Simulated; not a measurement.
# What PBE and CCSD(T) cost for CH5BrOSi2

CH5BrOSi2 (SMILES C[Si]1(Br)O[SiH2]1) has 10 atoms, and is taken here as neutral and with spin multiplicity 1. A run at the CCSD(T)/def2-TZVPP level (264 basis functions) finished in 8.0 min, on 4 threads of an Arm Neoverse N1. Every run below took under ten minutes.

Neighbour distances include: Si–Br 2.22 Å, Si–Si 2.19 Å, Si–O 1.68 to 1.71 Å, Si–C 1.85 Å. Single points, run with an electronic-structure code. Each one ran with 4 threads of an Arm Neoverse N1.

| Method | Basis | Energy (hartree) | Correlation energy (hartree) | HOMO–LUMO gap (eV) | Dipole (D) | Wall time | Notes |
| --- | --- | --- | --- | --- | --- | --- | --- |
| PBE-D4 | def2-TZVPP (264 functions) | −3268.83155 | – | 3.97 | 1.95 | 5.0 s | also forces |
| r²SCAN-D4 | def2-TZVPP (264 functions) | −3269.52167 | – | 4.45 | 2.03 | 11 s | also forces |
| B3LYP-D4 | def2-TZVPP (264 functions) | −3269.72937 | – | 5.49 | 2.10 | 12 s | also forces |
| PBE0-D4 | def2-TZVPP (264 functions) | −3268.98166 | – | 5.89 | – | 8.0 s |  |
| ωB97X-V | def2-TZVPP (264 functions) | −3269.27931 | – | 10.16 | – | 19 s |  |
| B2PLYP | def2-TZVPP (264 functions) | −3268.93316 | – | – | – | 13 s | 21 frozen orbitals |
| MP2 | def2-QZVPP (493 functions) | −3267.44712 | −1.28673 | – | – | 50 s | 21 frozen orbitals |
| CCSD(T) | def2-TZVPP (264 functions) | −3267.08281 | −0.99558 | – | – | 8.0 min | 21 frozen orbitals |

At the same numerical settings on the same kind of machine, r²SCAN-D4/def2-TZVPP took about 2.2 times as long as PBE-D4/def2-TZVPP, and B3LYP-D4/def2-TZVPP about 2.4 times. No ratio to PBE-D4/def2-TZVPP is drawn for the other higher levels, since the runs differ in settings.

The CCSD(T)/def2-TZVPP run was launched with `dft run in.yaml --threads 4 --pin off --events-out ev --progress --plain --max-ram 10444MiB`.

Times are wall-clock times, each measured once on a shared host, where other jobs can slow it. The times of the program are those of a development build of December 2026. Unless noted, its times include a search for a lower state from other starts. Results belong to these settings; their convergence is not shown here.
